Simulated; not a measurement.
The cost of calculations on YB

YB has 2 atoms, and is taken here with a charge of +1 and with spin multiplicity 2. A run at the full CI/def2-SVP level (45 basis functions) finished in 1.9 min, on 1 thread of an Arm Neoverse V1. Every run below took under five minutes.

Neighbour distances: Y–B 2.20 Å. The geometry need not be a minimum. Single points, computed with an electronic-structure code. Settings: def2-SVP (45 functions); core potential.

Method          Energy (hartree)  Correlation energy (hartree)  Wall time  Hardware                   Notes
LDA             −62.27884         –                             13 s       1 thread, Arm Neoverse V1  unrestricted
PBE             −62.65406         –                             34 s       1 thread, Arm Neoverse V1  unrestricted
r²SCAN          −62.69283         –                             74 s       1 thread, Arm Neoverse V1  unrestricted
HF              −62.14441         –                             3.0 s      1 thread, Arm Neoverse V1  unrestricted
B3LYP           −62.70106         –                             41 s       1 thread, Arm Neoverse V1  unrestricted
PBE0            −62.64223         –                             24 s       1 thread, Arm Neoverse V1  unrestricted
ωB97M-V         −62.58748         –                             3.6 min    1 thread, Arm Neoverse V1  unrestricted
B2PLYP          −62.51236         –                             40 s       1 thread, Arm Neoverse V1  5 frozen orbitals; unrestricted
MP2             −62.19947         −0.05505                      8.5 s      1 thread, Arm Neoverse V1  5 frozen orbitals; unrestricted
RPA@PBE         −62.30704         −0.19147                      51 s       1 thread, Arm Neoverse V1  5 frozen orbitals; unrestricted
SC-NEVPT2(3,4)  −62.21515         –                             8.0 s      1 thread, Arm Neoverse V2  frozen core; restricted open-shell; also forces
CCSD(T)         −62.23645         −0.12948                      18 s       1 thread, Arm Neoverse V1  5 frozen orbitals; restricted open-shell
CCSDT(Q)        −62.23901         −0.13203                      53 s       1 thread, Arm Neoverse V1  5 frozen orbitals; restricted open-shell
full CI         −62.23915         –                             1.9 min    1 thread, Arm Neoverse V1  5 frozen orbitals; restricted open-shell

No ratio to PBE is drawn for the higher levels, because of different hardware or settings or searches for a lower state. ⟨S²⟩ of the unrestricted determinant reaches 1.78, against 0.75 for a pure spin state. CCSDT(Q) lies 2.56 millihartree below CCSD(T). The T1 diagnostic reaches 0.050, so coupled cluster is less dependable here than usual.

The full CI run was launched with:
    dft run in.yaml --threads 1 --pin off --events-out ev --progress --plain --max-ram 2393MiB

Times are wall-clock times, each measured once on a host shared with other jobs, which makes it rough. The program was a development build of December 2026, and later builds may differ in speed. Unless noted, its times include a search for a lower state from other starts. The results hold for the settings shown, and need not be converged.
